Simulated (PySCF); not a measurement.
# The cost of calculations on LaOF

LaOF has 3 atoms, and is taken here as neutral and with spin multiplicity 1. A run at the CAM-B3LYP level (60 basis functions) finished in 1.9 s in PySCF, on 2 threads of an Intel Xeon 6975P-C (Granite Rapids), building on an earlier run. Every run below took under ten seconds.

Neighbour distances: La–F 2.16 Å, La–O 1.94 Å. Single points with forces, computed with PySCF 2.14.0. Settings: La def2-SVP with ECP46, O def2-SVP, F def2-SVP (60 functions); density fitting; started from an earlier run. Each one ran with 2 threads of an Intel Xeon 6975P-C (Granite Rapids).
- PBE: 2.0 s; energy −206.46756 hartree, HOMO–LUMO gap 2.61 eV, dipole 7.03 D
- CAM-B3LYP: 1.9 s; energy −206.52153 hartree, HOMO–LUMO gap 6.32 eV, dipole 7.89 D

No cost ratio is given, because of a start from an earlier run.

The CAM-B3LYP run was launched with `OMP_NUM_THREADS=2 python run.py`.

Each time is the wall time of a single run on a host shared with other jobs, which makes it rough. Results belong to these settings; their convergence is not shown here.
